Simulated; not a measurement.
CH8OSSi2 at 2 levels of theory: results, times and hardware

CH8OSSi2 has 13 atoms, and is taken here with a charge of −1 and with spin multiplicity 2. A run at the r²SCAN-D4/STO-3G level (45 basis functions) took 8.0 s, on 4 threads of an Arm Neoverse V2. Every run below took under ten seconds.

Neighbour distances include: Si–S 2.14 Å, Si–Si 2.34 Å, C–S 1.83 Å, C–O 1.39 Å. Single point with forces, run with an electronic-structure code. Settings: def2-mTZVP (133 functions); unrestricted. revPBE-D3(BJ) took 4.6 s on 4 threads of an Arm Neoverse V2. Result: energy −1095.12586 hartree.

Another geometry was used too. Neighbour distances include: Si–S 2.16 Å, Si–Si 2.34 Å, C–S 1.80 Å, C–O 1.41 Å. The geometry need not be a minimum. Single point with forces, computed with an electronic-structure code. Settings: STO-3G (45 functions); unrestricted. r²SCAN-D4 took 8.0 s on 4 threads of an Arm Neoverse V2. Result: energy −1082.28455 hartree.

The r²SCAN-D4/STO-3G run was launched with:
    dft run in.yaml --threads 4 --pin off --events-out ev --progress --plain --max-ram 10444MiB

Each time is the wall time of a single run on a host shared with other jobs, which makes it rough. The program was a development build of December 2026, and later builds may differ in speed. Unless noted, its times include a search for a lower state from other starts. The results hold for the settings shown, and need not be converged.
